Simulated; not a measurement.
Timings for CoAs: PBE and r²SCAN

The system is a crystal of composition CoAs. A run at the r²SCAN+U level (4 atoms, 6×6×6 k mesh) needed 4.0 min, on 1 thread of an Intel Xeon 6975P-C (Granite Rapids), building on an earlier run. Every run below took under ten minutes.

Cell: 4 atoms, space group Fm-3m, edges of 6.152 Å, angles of 33.6°, 15.85 Å³ per atom. Single point with forces, stress, DOS, Bader charges, populations and fields on a grid, computed with an electronic-structure code. Settings: plane waves to 500 eV with PAW; a 6×6×6 k mesh; spin-polarised; symmetry off; started from an earlier run. r²SCAN+U (U = 1.71 eV on Co) took 4.0 min on 1 thread of an Intel Xeon 6975P-C (Granite Rapids). Result: no gap, pressure 3.4 GPa.

Another cell: 4 atoms, space group Fm-3m, edges of 6.262 Å, angles of 33.6°, 16.71 Å³ per atom. Single point with forces and stress, run with an electronic-structure code. Settings: plane waves to 420 eV with PAW; a 6×6×6 k mesh; spin-polarised. PBE+U (U = 6.81 eV on Co) took 8.4 min on 1 thread of an Arm Neoverse V2. Result: no gap, pressure 7.0 GPa, net moment 3.96 μB.

The r²SCAN+U run was launched with:
    dft run input.yaml --threads 1 --pin off --max-ram 2560MiB --backend cpu --events-out ev --progress --plain --runs-dir out

Times are wall-clock times, each measured once on a shared host, where other jobs can slow it. The program was a development build of December 2026, and later builds may differ in speed. With spin, its times can include a search for a lower state. The results hold for the settings shown, and need not be converged.
